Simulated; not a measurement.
# What PBE and r²SCAN cost for Ti2MnFe

The system is a crystal of composition Ti2MnFe. A relaxation of cell and atoms at the r²SCAN level (4 atoms, 14×14×14 k mesh) finished in 4.9 min, on 1 thread of an Arm Neoverse V1. Every run below took under ten minutes.

Starting cell: 4 atoms, space group Fm-3m, edges of 4.193 Å, angles of 60°, 13.03 Å³ per atom. Relaxations of cell and atoms, computed with an electronic-structure code. Further output: populations. Settings: a 14×14×14 k mesh; spin-polarised. Each one ran with 1 thread of an Arm Neoverse V1.

| Method | Basis | Relaxed volume (Å³/atom) | Gap (eV) | Net moment (μB) | Wall time |
| --- | --- | --- | --- | --- | --- |
| PBE | PAW, 420 eV | 13.05 | none | 0.46 | 98 s |
| r²SCAN | PAW, 500 eV | 13.02 | none | 0.66 | 4.9 min |

No ratio is drawn from the two times, since the runs differ in settings.

The r²SCAN run was launched with `dft run input.yaml --threads 1 --pin off --max-ram 2560MiB --backend cpu --events-out ev --progress --plain --runs-dir out`.

Each time is the wall time of a single run on a shared host, where other jobs can slow it. The program was a development build of December 2026, and later builds may differ in speed. With spin, its times can include a search for a lower state. Some runs may not have reached the lowest state. Results belong to these settings; their convergence is not shown here.
